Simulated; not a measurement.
# What PBE and RPA@PBE cost for Li8I8

Li8I8 has 16 atoms, and is taken here as neutral and with spin multiplicity 1. A run at the RPA@PBE/def2-SVP level (280 basis functions) needed 57 s, on 4 threads of an Arm Neoverse V2, building on an earlier run. Every run below took under a minute.

Neighbour distances: Li–I 2.69 to 2.85 Å, Li–Li 3.11 Å. Single points, run with an electronic-structure code. Settings: def2-SVP (280 functions); no search from other starts; core potential; started from an earlier run. Hardware for each run: 4 threads of an Arm Neoverse V2.
- PBE-D4: 15 s; energy −2442.44334 hartree, HOMO–LUMO gap 4.71 eV
- r²SCAN-D4 (also forces): 40 s; energy −2443.63600 hartree, HOMO–LUMO gap 5.56 eV
- PBE0-D4 (also forces): 39 s; energy −2442.71747 hartree, HOMO–LUMO gap 6.38 eV
- MP2 (32 frozen orbitals): 36 s; energy −2434.89918 hartree, correlation energy −1.08646 hartree
- RPA@PBE (32 frozen orbitals): 57 s; energy −2435.39858 hartree, correlation energy −1.66316 hartree

No ratio to PBE-D4 is drawn for the higher levels, because of different settings or a start from an earlier run.

The RPA@PBE run was launched with `dft run in.yaml --threads 4 --pin off --events-out ev --progress --plain --max-ram 6963MiB`.

Each time is the wall time of a single run on a shared host, where other jobs can slow it. The program was a development build of December 2026, and later builds may differ in speed. Results belong to these settings; their convergence is not shown here.
